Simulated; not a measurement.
# Si4H7 at 2 levels of theory: results, times and hardware

Si4H7 (SMILES [SiH][SiH]([SiH2+])[SiH3]) has 11 atoms, and is taken here with a charge of +1 and with spin multiplicity 1. A run at the r²SCAN-D4/def2-SVP level (107 basis functions) needed 1.5 s, on 2 threads of an Intel Xeon Platinum 8375C (Ice Lake). Every run below took under ten seconds.

Neighbour distances: Si–Si 2.32 to 2.39 Å, Si–H 1.46 to 1.50 Å. Single points, run with an electronic-structure code. Each run used 2 threads of an Intel Xeon Platinum 8375C (Ice Lake).
- r²SCAN-D4 (def2-SVP, 107 functions; no search from other starts): 1.5 s; energy −1161.31258 hartree, HOMO–LUMO gap 1.62 eV
- HF (STO-3G, 43 functions): 0.18 s; energy −1146.24278 hartree

No ratio is drawn from the two times, since the runs differ in settings.

The r²SCAN-D4/def2-SVP run was launched with `dft run input.yaml --threads 2 --pin off --max-ram 4350MiB --events-out events.jsonl --progress --plain --runs-dir runs`.

Each time is the wall time of a single run on a shared host, where other jobs can slow it. The times of the program are those of a development build of December 2026. Unless noted, its times include a search for a lower state from other starts. The results hold for the settings shown, and need not be converged.
